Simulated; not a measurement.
What PBE and CCSDT(Q) cost for GePNH

GePNH has 4 atoms, and is taken here with a charge of +1 and with spin multiplicity 5, which need not be its ground state. A run at the CCSDT(Q)/cc-pVDZ level (64 basis functions) finished in 2.4 min, on 1 thread of an Arm Neoverse V2. Every run below took under five minutes.

Neighbour distances: Ge–P 2.34 Å, P–N 1.54 Å, N–H 1.01 Å. Single points, computed with an electronic-structure code. Settings: unrestricted. Each one ran with 1 thread of an Arm Neoverse V2.

Method    Basis                   Energy (hartree)  Correlation energy (hartree)  Wall time  Notes
LDA       cc-pVDZ (64 functions)  −2468.32989       –                             6.0 s
PBE       cc-pVDZ (64 functions)  −2472.68082       –                             14 s
r²SCAN    cc-pVDZ (64 functions)  −2473.14585       –                             25 s       also forces
HF        cc-pVDZ (64 functions)  −2470.70782       –                             13 s
B3LYP     cc-pVDZ (64 functions)  −2473.26785       –                             6.0 s
BHLYP     cc-pVDZ (64 functions)  −2473.15570       –                             7.0 s
ωB97M-V   cc-pVDZ (64 functions)  −2473.05040       –                             31 s       also forces
B2PLYP    cc-pVDZ (64 functions)  −2472.60695       –                             14 s       20 frozen orbitals
MP2       cc-pVDZ (64 functions)  −2470.96056       −0.25274                      13 s       20 frozen orbitals
RPA@PBE   cc-pVDZ (64 functions)  −2471.16974       −0.51627                      19 s       20 frozen orbitals
CCSD(T)   STO-3G (33 functions)   −2442.78463       −0.13332                      20 s       no frozen orbitals
CCSDT(Q)  cc-pVDZ (64 functions)  −2471.03927       −0.33659                      2.4 min    20 frozen orbitals

No ratio to PBE/cc-pVDZ is drawn for the higher levels, because of different settings or searches for a lower state. Some correlated runs don't start from the lowest Hartree–Fock determinant. ⟨S²⟩ of the unrestricted determinant reaches 6.28, against 6.00 for a pure spin state. The T1 diagnostic reaches 0.081, so coupled cluster is less dependable here than usual.

The CCSDT(Q)/cc-pVDZ run was launched with:
    dft run in.yaml --threads 1 --pin off --events-out ev --progress --plain --max-ram 2393MiB

Times are wall-clock times, each measured once on a host shared with other jobs, which makes it rough. The program was a development build of December 2026, and later builds may differ in speed. Unless noted, its times include a search for a lower state from other starts. Results belong to these settings; their convergence is not shown here.
